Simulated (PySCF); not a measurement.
# The cost of calculations on CH5AuN

CH5AuN has 8 atoms, and is taken here with a charge of +1 and with spin multiplicity 1. A run at the PBE0-D3(BJ)/def2-TZVP level (132 basis functions) needed 4.1 s in PySCF, on 1 thread of an Arm Neoverse V1. Every run below took under a minute.

Neighbour distances: Au–N 2.07 Å, C–N 1.48 Å, N–H 1.03 Å, C–H 1.10 Å. Single points, run with PySCF 2.14.0 (with in-house routines). Settings: def2-TZVP (132 functions); density fitting; core potential. Hardware for each run: 1 thread of an Arm Neoverse V1.

| Method | Energy (hartree) | HOMO–LUMO gap (eV) | Wall time |
| --- | --- | --- | --- |
| M06-L | −231.44964 | 3.25 | 15 s |
| M06-2X | −231.22103 | 7.27 | 11 s |
| PBE0-D3(BJ) | −231.26321 | 4.95 | 4.1 s |
| TPSSh-D3(BJ) | −231.35124 | 3.72 | 9.9 s |

At the same numerical settings on the same kind of machine, TPSSh-D3(BJ) took about 0.66 times as long as M06-L. A ratio under one can come from fewer iterations or a quieter host. No ratio to M06-L is drawn for PBE0-D3(BJ), since the runs differ in settings.

Times are wall-clock times, each measured once on a shared host, where other jobs can slow it. The results hold for the settings shown, and need not be converged.
